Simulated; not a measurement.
# How long does CCSD(T) take for C5H9BOSi?

C5H9BOSi (SMILES BC1=C(OC)C=C[SiH2]1) has 17 atoms, and is taken here as neutral and with spin multiplicity 1. A run at the CCSD(T)/def2-SVP level (161 basis functions) needed 2.4 min, on 2 threads of an Intel Xeon at 2.5 GHz (Skylake/Cascade Lake). Every run below took under five minutes.

Neighbour distances include: Si–C 1.87 to 1.88 Å, C–O 1.32 to 1.41 Å, C–C 1.35 to 1.48 Å, B–C 1.52 Å. Single points, computed with an electronic-structure code. Each run used 2 threads of an Intel Xeon at 2.5 GHz (Skylake/Cascade Lake).

| Method | Basis | Energy (hartree) | Correlation energy (hartree) | Wall time | Notes |
| --- | --- | --- | --- | --- | --- |
| MP2 | def2-TZVPP (385 functions) | −584.38227 | −1.25263 | 59 s | 12 frozen orbitals |
| CCSD(T) | def2-SVP (161 functions) | −583.82827 | −1.13171 | 2.4 min | 12 frozen orbitals |

No ratio is drawn from the two times, since the runs differ in settings.

Another geometry was used too. Neighbour distances include: Si–C 1.88 to 1.89 Å, C–O 1.35 to 1.41 Å, C–C 1.34 to 1.46 Å, B–C 1.52 Å. Single point, computed with an electronic-structure code. Settings: def2-SVP (161 functions); no search from other starts. r²SCAN-D4 took 7.5 s on 2 threads of an Intel Xeon at 2.5 GHz (Skylake/Cascade Lake). Result: energy −584.94139 hartree, HOMO–LUMO gap 2.94 eV.

The CCSD(T)/def2-SVP run was launched with `dft run input.yaml --threads 2 --pin off --max-ram 5220MiB --events-out events.jsonl --progress --plain --runs-dir runs`.

Each time is the wall time of a single run on a shared host, where other jobs can slow it. The program was a development build of December 2026, and later builds may differ in speed. Unless noted, its times include a search for a lower state from other starts. The results hold for the settings shown, and need not be converged.
